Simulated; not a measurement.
# C2H5BK: results and run times by method

C2H5BK has 9 atoms, and is taken here as neutral and with spin multiplicity 2. A run at the r²SCAN-D4/def2-SVP level (91 basis functions) finished in 6.9 s, on 2 threads of an Arm Neoverse N1. Every run below took under ten seconds.

Neighbour distances include: K–B 3.51 Å, C–C 1.51 Å, B–C 1.40 Å, C–H 1.09 to 1.10 Å. Single points, run with an electronic-structure code. Settings: unrestricted. Each run used 2 threads of an Arm Neoverse N1.

| Method | Basis | Energy (hartree) | Wall time | Notes |
| --- | --- | --- | --- | --- |
| r²SCAN-D4 | def2-SVP (91 functions) | −703.64993 | 6.9 s | no search from other starts |
| HF | STO-3G (33 functions) | −695.06140 | 0.88 s |  |

No ratio is drawn from the two times, since the runs differ in settings. ⟨S²⟩ of the unrestricted determinant reaches 0.96, against 0.75 for a pure spin state.

The r²SCAN-D4/def2-SVP run was launched with `dft run input.yaml --threads 2 --pin off --max-ram 4350MiB --events-out events.jsonl --progress --plain --runs-dir runs`.

Each time is the wall time of a single run on a shared host, where other jobs can slow it. The program was a development build of December 2026, and later builds may differ in speed. Unless noted, its times include a search for a lower state from other starts. Results belong to these settings; their convergence is not shown here.
